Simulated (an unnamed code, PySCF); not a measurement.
# How long does CCSD(T) take for C5H3F2N?

C5H3F2N (SMILES Fc1ccncc1F) has 11 atoms, and is taken here as neutral and with spin multiplicity 1. A run at the CCSD(T)/def2-SVP level (127 basis functions) took 49 s in the unnamed code, on 2 threads of an Arm Neoverse V1.

Neighbour distances: C–F 1.33 Å, C–N 1.33 Å, C–C 1.39 to 1.40 Å, C–H 1.09 to 1.10 Å. Single points, computed with the unnamed code. Each one ran with 2 threads of an Arm Neoverse V1.

| Method | Basis | Energy (hartree) | Correlation energy (hartree) | Wall time | Notes |
| --- | --- | --- | --- | --- | --- |
| MP2 | def2-TZVPP (290 functions) | −446.02303 | −1.45812 | 16 s | 8 frozen orbitals |
| CCSD(T) | def2-SVP (127 functions) | −445.27002 | −1.23133 | 49 s | 8 frozen orbitals |

No cost ratio is given, since the runs differ in settings.

Another geometry was used too. Neighbour distances: C–F 1.34 Å, C–N 1.32 Å, C–C 1.38 to 1.39 Å, C–H 1.08 Å. NMR calculation, run with PySCF 2.14.0 (with in-house routines). Settings: pcSseg-1 (151 functions); density fitting; continuum solvent, water; B97-2. Result: mean C shielding 39.7 ppm, mean H shielding 23.33 ppm, HOMO–LUMO gap 6.59 eV.

Neighbour distances: C–F 1.34 Å, C–N 1.32 Å, C–C 1.38 to 1.39 Å, C–H 1.08 Å. Single point, computed with the unnamed code. Settings: def2-SVP (127 functions); no search from other starts. r²SCAN-D4 took 1.8 s on 2 threads of an Intel Xeon 6975P-C (Granite Rapids). Result: energy −446.19231 hartree, HOMO–LUMO gap 4.75 eV.

The CCSD(T)/def2-SVP run was launched with `dft run input.yaml --threads 2 --pin off --max-ram 4350MiB --events-out events.jsonl --progress --plain --runs-dir runs`.

Each time is the wall time of a single run on a shared host, where other jobs can slow it. The unnamed code was a development build of December 2026, and later builds may differ in speed. Unless noted, its times include a search for a lower state from other starts. Results belong to these settings; their convergence is not shown here.
